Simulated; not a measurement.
# C6H9ClO at 2 levels of theory: results, times and hardware

C6H9ClO (SMILES OC1CCCC=C1Cl) has 17 atoms, and is taken here as neutral and with spin multiplicity 1. A run at the r²SCAN-D4/def2-SVP level (161 basis functions) needed 2.5 s, on 4 threads of an Arm Neoverse V1. Every run below took under ten seconds.

Neighbour distances include: C–Cl 1.74 Å, C–O 1.41 Å, C–C 1.32 to 1.53 Å, O–H 0.96 Å. Single points, run with an electronic-structure code. Hardware for each run: 4 threads of an Arm Neoverse V1.

| Method | Basis | Energy (hartree) | Wall time | Notes |
| --- | --- | --- | --- | --- |
| r²SCAN-D4 | def2-SVP (161 functions) | −768.88918 | 2.5 s | no search from other starts |
| HF | STO-3G (53 functions) | −758.09205 | 0.24 s |  |

No cost ratio is given, since the runs differ in settings.

The r²SCAN-D4/def2-SVP run was launched with `dft run input.yaml --threads 4 --pin off --max-ram 7830MiB --events-out events.jsonl --progress --plain --runs-dir runs`.

Times are wall-clock times, each measured once on a shared host, where other jobs can slow it. The times of the program are those of a development build of December 2026. Unless noted, its times include a search for a lower state from other starts. The results hold for the settings shown, and need not be converged.
